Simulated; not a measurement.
# BNHO at 4 levels of theory: results, times and hardware

BNHO (SMILES [BH]N=O) has 4 atoms, and is taken here as neutral and with spin multiplicity 2. A run at the CCSD(T)/def2-TZVPP level (107 basis functions) took 8.7 s, on 1 thread of an Intel Xeon 6975P-C (Granite Rapids).

Neighbour distances: N–O 1.22 Å, B–N 1.26 Å, B–H 1.14 Å. Single points, computed with an electronic-structure code. Settings: unrestricted. Each one ran with 1 thread of an Intel Xeon 6975P-C (Granite Rapids).
- r²SCAN-D4 (def2-SVP, 47 functions; no search from other starts): 2.4 s; energy −155.12142 hartree
- HF (STO-3G, 16 functions): 0.14 s; energy −152.45426 hartree

No ratio is drawn from the two times, since the runs differ in settings.

Neighbour distances at the start: N–O 1.22 Å, B–N 1.26 Å, B–H 1.14 Å. Geometry optimisation, run with an electronic-structure code. Settings: def2-TZVP (99 functions); unrestricted. PBE0 took 11 s on 1 thread of an Arm Neoverse V2. Result: energy −155.20748 hartree, dipole 2.04 D.

Another geometry was used too. Neighbour distances: N–O 1.21 Å, B–N 1.27 Å, B–H 1.18 Å. Single point, run with an electronic-structure code. Settings: def2-TZVPP (107 functions); unrestricted. CCSD(T) (3 frozen orbitals) took 8.7 s on 1 thread of an Intel Xeon 6975P-C (Granite Rapids). Result: energy −155.07584 hartree, correlation energy −0.53748 hartree.

The CCSD(T)/def2-TZVPP run was launched with `dft run input.yaml --threads 1 --pin off --max-ram 2610MiB --events-out events.jsonl --progress --plain --runs-dir runs`.

Times are wall-clock times, each measured once on a shared host, where other jobs can slow it. The program was a development build of December 2026, and later builds may differ in speed. Unless noted, its times include a search for a lower state from other starts. The results hold for the settings shown, and need not be converged.
